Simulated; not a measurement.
# The cost of calculations on HfIn14O24

The system is a supercell of composition HfIn14O24 with a charge of −1 per cell. A run at the HSE06 level (39 atoms, 1×1×1 shifted k mesh) took 75 s, on one NVIDIA H100 GPU and 2 threads of an AMD EPYC 7R13 (Zen 3), building on an earlier run. Every run below took under five minutes.

Cell: 39 atoms, edges of 8.910 Å, angles of 109.5°, 13.96 Å³ per atom. Single points with forces, computed with an electronic-structure code. Settings: a 1×1×1 shifted k mesh; spin-polarised; total moment held. Each run used one NVIDIA H100 GPU and 2 threads of an AMD EPYC 7R13 (Zen 3).

| Method | Basis | Gap (eV) | Largest force (eV/Å) | Net moment (μB) | Wall time | Notes |
| --- | --- | --- | --- | --- | --- | --- |
| PBE | PAW (an earlier set), 550 eV | 0.01 | 0.053 | 1.00 | 6.3 s |  |
| r²SCAN | PAW (an earlier set), 500 eV | 0.03 | 0.244 | 1.00 | 12 s |  |
| HSE06 | PAW (an earlier set), 420 eV | 0.58 | 1.408 | 1.00 | 75 s | started from an earlier run; also populations, field gradients and analysis of states |

No ratio to PBE is drawn for r²SCAN or HSE06, since the runs differ in settings. At one k point in this cell, the results of HSE06 may be off.

Times are wall-clock times, each measured once on a host shared with other jobs, which makes it rough. Other jobs may have used the GPU too. The times of the program are those of a development build of December 2026. With spin, its times can include a search for a lower state. Gaps lie between the cell's highest filled and lowest empty level on the k mesh. The 1×1×1 mesh is coarse, and a denser one would cost more. Results belong to these settings; their convergence is not shown here.
